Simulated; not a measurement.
# How long does CCSD(T) take for BSiPH3?

BSiPH3 has 6 atoms, and is taken here with a charge of +1 and with spin multiplicity 1. A run at the CCSD(T)/def2-TZVPP level (157 basis functions) needed 9.3 s, on 2 threads of an Intel Xeon Platinum 8375C (Ice Lake). Every run below took under ten seconds.

Neighbour distances include: Si–P 2.13 Å, B–P 1.75 Å, B–Si 2.31 Å, Si–H 1.48 Å. Single points, run with an electronic-structure code. Each run used 2 threads of an Intel Xeon Platinum 8375C (Ice Lake).

| Method | Basis | Energy (hartree) | Correlation energy (hartree) | HOMO–LUMO gap (eV) | Wall time | Notes |
| --- | --- | --- | --- | --- | --- | --- |
| PBE0 | def2-TZVPD (150 functions) | −656.89134 | – | 5.54 | 1.9 s | also forces |
| CCSD(T) | def2-TZVPP (157 functions) | −656.20357 | −0.39441 | – | 9.3 s | 11 frozen orbitals |

No cost ratio is given, since the runs differ in settings.

The CCSD(T)/def2-TZVPP run was launched with `dft run input.yaml --threads 2 --pin off --max-ram 4350MiB --events-out events.jsonl --progress --plain --runs-dir runs`.

Times are wall-clock times, each measured once on a shared host, where other jobs can slow it. The program was a development build of December 2026, and later builds may differ in speed. Unless noted, its times include a search for a lower state from other starts. Results belong to these settings; their convergence is not shown here.
